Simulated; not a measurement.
# What wPBEh and ωB97M-V cost for C5H10N2

C5H10N2 has 17 atoms, and is taken here with a charge of +1 and with spin multiplicity 2. A run at the ωB97M-V/def2-TZVP level (277 basis functions) took 7.0 s, on 8 threads of an Intel Xeon 6975P-C (Granite Rapids).

Neighbour distances: C–N 1.27 to 1.44 Å, C–C 1.35 to 1.44 Å, N–H 1.00 Å, C–H 1.08 to 1.11 Å. Single points, run with an electronic-structure code. Settings: unrestricted. Hardware for each run: 8 threads of an Intel Xeon 6975P-C (Granite Rapids).

| Method | Basis | Energy (hartree) | Wall time | Notes |
| --- | --- | --- | --- | --- |
| wPBEh | cc-pVDZ (148 functions) | −305.42553 | 2.2 s | also forces |
| ωB97M-V | def2-TZVP (277 functions) | −305.70798 | 7.0 s |  |

No cost ratio is given, since the runs differ in settings.

The ωB97M-V/def2-TZVP run was launched with `dft run in.yaml --threads 8 --pin off --events-out ev --progress --plain --max-ram 20889MiB`.

Each time is the wall time of a single run on a host shared with other jobs, which makes it rough. The times of the program are those of a development build of December 2026. Unless noted, its times include a search for a lower state from other starts. The results hold for the settings shown, and need not be converged.
